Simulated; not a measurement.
# Timings for SiH2SOF: HF and r²SCAN

SiH2SOF (SMILES [H+].[O-][Si-](F)S) has 6 atoms, and is taken here with a charge of −1 and with spin multiplicity 1. A run at the r²SCAN-D4/def2-SVPD level (113 basis functions) needed 2.0 s, on 2 threads of an Arm Neoverse V1.

Neighbour distances: Si–S 2.15 Å, Si–F 1.63 Å, Si–O 1.52 Å, S–H 1.32 Å. No bond of normal length joins SiHSOF and H, which come within 2.12 Å. Single points, run with an electronic-structure code. Each run used 2 threads of an Arm Neoverse V1.

| Method | Basis | Energy (hartree) | Wall time | Notes |
| --- | --- | --- | --- | --- |
| r²SCAN-D4 | def2-SVPD (113 functions) | −863.55734 | 2.0 s | no search from other starts |
| HF | STO-3G (30 functions) | −851.42398 | 0.12 s |  |

No cost ratio is given, since the runs differ in settings.

The r²SCAN-D4/def2-SVPD run was launched with `dft run input.yaml --threads 2 --pin off --max-ram 4350MiB --events-out events.jsonl --progress --plain --runs-dir runs`.

Each time is the wall time of a single run on a shared host, where other jobs can slow it. The program was a development build of December 2026, and later builds may differ in speed. Unless noted, its times include a search for a lower state from other starts. Results belong to these settings; their convergence is not shown here.
